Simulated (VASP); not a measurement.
NdN at 2 levels of theory: results, times and hardware

The system is a crystal of composition NdN. A run at the r²SCAN+U level (4 atoms, 5×5×4 k mesh) took 14 min in VASP, with 1 MPI rank on an Intel Xeon.

Cell: 4 atoms, space group P4/nmm, edges of 4.133, 4.133 and 5.207 Å, angles of 90°, 22.23 Å³ per atom. Single points with forces, stress and populations, computed with VASP 6.6.1. Settings: a 5×5×4 k mesh; spin-polarised.

Method    Basis                Gap (eV)  Pressure (GPa)  Largest force (eV/Å)  Net moment (μB)  Wall time  Hardware                      Notes
PBE+U     PAW (N, Nd), 600 eV  none      −0.6            3.742                 1.94             17 min     1 MPI rank, AMD EPYC (Zen 5)  U = 6 eV on Nd
r²SCAN+U  PAW (N, Nd), 800 eV  none      −9.2            3.687                 0.00             14 min     1 MPI rank, Intel Xeon        U = 1 eV on Nd

No ratio is drawn from the two times, since the runs differ in hardware and settings. The forces show that the atoms are well away from equilibrium. The time of r²SCAN+U includes a first step with PBE, which took 5.3 min.

Each step of the r²SCAN+U run was launched with:
    mpirun -np 1 vasp_std > vasp.out

Each time is the wall time of a single run on a host shared with other jobs, which makes it rough. Some runs may not have reached the lowest state. Results belong to these settings; their convergence is not shown here.
